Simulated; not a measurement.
# Zr2H2O5 at 6 levels of theory: results, times and hardware

Zr2H2O5 has 9 atoms, and is taken here as neutral and with spin multiplicity 1. A run at the CCSD(T)/def2-SVP level (142 basis functions) finished in 64 s, on 4 threads of an Arm Neoverse V2, building on an earlier run. Every run below took under five minutes.

Neighbour distances include: Zr–Zr 3.20 Å, Zr–O 1.76 to 2.29 Å, O–O 1.49 Å, Zr–H 1.90 Å. Single points, run with an electronic-structure code. Settings: no search from other starts; core potential; started from an earlier run. Each run used 4 threads of an Arm Neoverse V2.
- LDA (def2-TZVP, 247 functions): 1.7 s; energy −468.95881 hartree, HOMO–LUMO gap 1.75 eV
- PBE-D4 (def2-TZVP, 247 functions; also forces): 3.9 s; energy −471.48623 hartree, HOMO–LUMO gap 1.63 eV, dipole 6.76 D
- r²SCAN-D4 (def2-TZVP, 247 functions): 6.0 s; energy −471.69575 hartree, HOMO–LUMO gap 2.23 eV
- PBE0-D4 (def2-TZVP, 247 functions): 4.7 s; energy −471.38815 hartree, HOMO–LUMO gap 3.67 eV
- r²SCANh-D4 (def2-TZVP, 247 functions): 7.0 s; energy −471.62739 hartree, HOMO–LUMO gap 2.98 eV
- CCSD(T) (def2-SVP, 142 functions; 5 frozen orbitals): 64 s; energy −469.88689 hartree, correlation energy −1.50888 hartree

No ratio to PBE-D4/def2-TZVP is drawn for the higher levels, since the runs differ in settings.

The CCSD(T)/def2-SVP run was launched with `dft run in.yaml --threads 4 --pin off --events-out ev --progress --plain --max-ram 4787MiB`.

Times are wall-clock times, each measured once on a host shared with other jobs, which makes it rough. The program was a development build of December 2026, and later builds may differ in speed. Results belong to these settings; their convergence is not shown here.
